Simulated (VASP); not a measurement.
# Timings for Zn2Al6N6O2: PBEsol, HSE06 and more

The system is an interface cell of composition Zn2Al6N6O2. A run at the HSE06 level (16 atoms, 3×4×1 k mesh) finished in 60 min in VASP, with 1 MPI rank on an Intel Xeon Platinum 8481C (Sapphire Rapids).

Cell: 16 atoms, edges of 4.984, 3.114 and 10.953 Å, angles of 90°. Single points with forces and stress, computed with VASP 6.6.1. Settings: no spin polarisation.

| Method | Basis | k mesh | Gap (eV) | Largest force (eV/Å) | Wall time | Hardware | Notes |
| --- | --- | --- | --- | --- | --- | --- | --- |
| PBEsol | PAW (Al, N, O, Zn), 520 eV | 4×6×2 | 2.81 | 0.060 | 4.6 min | 1 MPI rank, Intel Xeon Platinum 8375C (Ice Lake) |  |
| r²SCAN | PAW (Al, N, O, Zn), 580 eV | 3×4×1 | 3.40 | 0.253 | 4.9 min | 1 MPI rank, Intel Xeon Platinum 8375C (Ice Lake) |  |
| HSE06 | PAW (Al, N, O, Zn), 520 eV | 3×4×1 | 4.24 | 0.299 | 60 min | 1 MPI rank, Intel Xeon Platinum 8481C (Sapphire Rapids) | PRECFOCK = Fast |

No ratio to PBEsol is drawn for r²SCAN or HSE06, since the runs differ in hardware or settings. The times of r²SCAN and HSE06 include a first step with PBE, which took 81 s and 2.4 min.

Each step of the HSE06 run was launched with `mpirun -np 1 vasp_std > vasp.out`.

Each time is the wall time of a single run on a host shared with other jobs, which makes it rough. Gaps lie between the cell's highest filled and lowest empty level on the k mesh. The results hold for the settings shown, and need not be converged.
